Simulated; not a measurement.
# Timings for BN2H2F: r²SCAN, CCSD(T) and more

BN2H2F (SMILES FB1NN1) has 6 atoms, and is taken here as neutral and with spin multiplicity 1. A run at the CCSD(T)/def2-TZVPP level (152 basis functions) needed 42 s, on 1 thread of an Arm Neoverse V2.

Neighbour distances: B–F 1.31 Å, N–N 1.58 Å, B–N 1.40 Å, N–H 1.02 Å. Single points, computed with an electronic-structure code. Each run used 1 thread of an Arm Neoverse V2.

| Method | Basis | Energy (hartree) | Correlation energy (hartree) | HOMO–LUMO gap (eV) | Dipole (D) | Wall time | Notes |
| --- | --- | --- | --- | --- | --- | --- | --- |
| PBE0 | def2-TZVPD (169 functions) | −235.26020 | – | 7.60 | 0.36 | 4.5 s | also forces |
| CCSD(T) | def2-TZVPP (152 functions) | −235.08863 | −0.79251 | – | – | 42 s | 4 frozen orbitals |

No cost ratio is given, since the runs differ in settings.

Another geometry was used too. Neighbour distances: B–F 1.30 Å, N–N 1.52 Å, B–N 1.40 Å, N–H 1.01 Å. Single point, run with an electronic-structure code. Settings: def2-SVP (66 functions); no search from other starts. r²SCAN-D4 took 1.3 s on 1 thread of an Arm Neoverse V2. Result: energy −235.09731 hartree.

The CCSD(T)/def2-TZVPP run was launched with `dft run input.yaml --threads 1 --pin off --max-ram 2610MiB --events-out events.jsonl --progress --plain --runs-dir runs`.

Each time is the wall time of a single run on a shared host, where other jobs can slow it. The times of the program are those of a development build of December 2026. Unless noted, its times include a search for a lower state from other starts. Results belong to these settings; their convergence is not shown here.
